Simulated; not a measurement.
# Timings for Al6: PBE, PBE0 and more

Al6 has 6 atoms, and is taken here with a charge of +1 and with spin multiplicity 2. A run at the PBE0-D4/def2-TZVP level (222 basis functions) finished in 40 s, on 4 threads of an Arm Neoverse N1, building on an earlier run.

Neighbour distances: Al–Al 2.61 to 2.66 Å. Single points, run with an electronic-structure code. Settings: def2-TZVP (222 functions); unrestricted; no search from other starts; started from an earlier run. Hardware for each run: 4 threads of an Arm Neoverse N1.

| Method | Energy (hartree) | Wall time | Notes |
| --- | --- | --- | --- |
| LDA | −1448.10145 | 5.5 s |  |
| PBE-D4 | −1453.57405 | 13 s | also forces |
| r²SCAN-D4 | −1454.17923 | 77 s |  |
| PBE0-D4 | −1453.67583 | 40 s |  |
| ωB97M-V | −1454.22751 | 2.8 min |  |

No ratio to PBE-D4 is drawn for r²SCAN-D4, PBE0-D4 or ωB97M-V, since the runs differ in settings.

The PBE0-D4 run was launched with `dft run in.yaml --threads 4 --pin off --events-out ev --progress --plain --max-ram 4787MiB`.

Times are wall-clock times, each measured once on a host shared with other jobs, which makes it rough. The program was a development build of December 2026, and later builds may differ in speed. The results hold for the settings shown, and need not be converged.
